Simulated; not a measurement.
# The cost of calculations on KNa2

KNa2 has 3 atoms, and is taken here with a charge of +1 and with spin multiplicity 3, which need not be its ground state. A run at the CCSD(T)/def2-TZVPP level (97 basis functions) took 4.8 s, on 4 threads of an Arm Neoverse V1, building on an earlier run. Every run below took under ten seconds.

Neighbour distances: K–Na 4.30 Å. Single points, run with an electronic-structure code. Settings: unrestricted; started from an earlier run. Each run used 4 threads of an Arm Neoverse V1.

| Method | Basis | Energy (hartree) | Correlation energy (hartree) | Wall time | Notes |
| --- | --- | --- | --- | --- | --- |
| PBE | def2-TZVP (97 functions) | −923.88473 | – | 1.2 s | no search from other starts |
| r²SCAN | def2-TZVP (97 functions) | −924.23781 | – | 3.0 s | no search from other starts |
| HF | def2-TZVP (97 functions) | −922.74068 | – | 0.45 s | no search from other starts |
| HSE06 | def2-TZVP (97 functions) | −923.94622 | – | 1.7 s | no search from other starts |
| PBE0 | def2-TZVP (97 functions) | −923.96447 | – | 2.0 s |  |
| r²SCANh | def2-TZVP (97 functions) | −924.23311 | – | 3.0 s | no search from other starts |
| PBE-QIDH | def2-TZVP (97 functions) | −923.79326 | – | 1.7 s | 7 frozen orbitals; no search from other starts |
| MP2 | def2-TZVP (97 functions) | −923.22134 | −0.48067 | 0.55 s | 7 frozen orbitals; no search from other starts |
| RPA@PBE | def2-TZVP (97 functions) | −923.47618 | −0.74770 | 1.6 s | 7 frozen orbitals; no search from other starts |
| CCSD(T) | def2-TZVPP (97 functions) | −923.24955 | −0.50887 | 4.8 s | 7 frozen orbitals; no search from other starts |

No ratio to PBE/def2-TZVP is drawn for the higher levels, because of different settings or a start from an earlier run.

The CCSD(T)/def2-TZVPP run was launched with `dft run in.yaml --threads 4 --pin off --events-out ev --progress --plain --max-ram 3916MiB`.

Each time is the wall time of a single run on a shared host, where other jobs can slow it. The program was a development build of December 2026, and later builds may differ in speed. Unless noted, its times include a search for a lower state from other starts. The results hold for the settings shown, and need not be converged.
